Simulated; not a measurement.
# Timings for C2H5BBe: HF and r²SCAN

C2H5BBe has 9 atoms, and is taken here as neutral and with spin multiplicity 1. A run at the r²SCAN-D4/def2-SVP level (76 basis functions) needed 1.6 s, on 1 thread of an Arm Neoverse V2. Every run below took under ten seconds.

Neighbour distances include: C–C 1.23 Å, B–C 1.82 Å, Be–C 1.69 Å, C–H 1.06 Å. Single points, run with an electronic-structure code. Each run used 1 thread of an Arm Neoverse V2.

| Method | Basis | Energy (hartree) | Wall time | Notes |
| --- | --- | --- | --- | --- |
| r²SCAN-D4 | def2-SVP (76 functions) | −118.53451 | 1.6 s | no search from other starts |
| HF | STO-3G (25 functions) | −116.40276 | 0.12 s |  |

No ratio is drawn from the two times, since the runs differ in settings.

The r²SCAN-D4/def2-SVP run was launched with `dft run input.yaml --threads 1 --pin off --max-ram 2610MiB --events-out events.jsonl --progress --plain --runs-dir runs`.

Each time is the wall time of a single run on a host shared with other jobs, which makes it rough. The program was a development build of December 2026, and later builds may differ in speed. Unless noted, its times include a search for a lower state from other starts. Results belong to these settings; their convergence is not shown here.
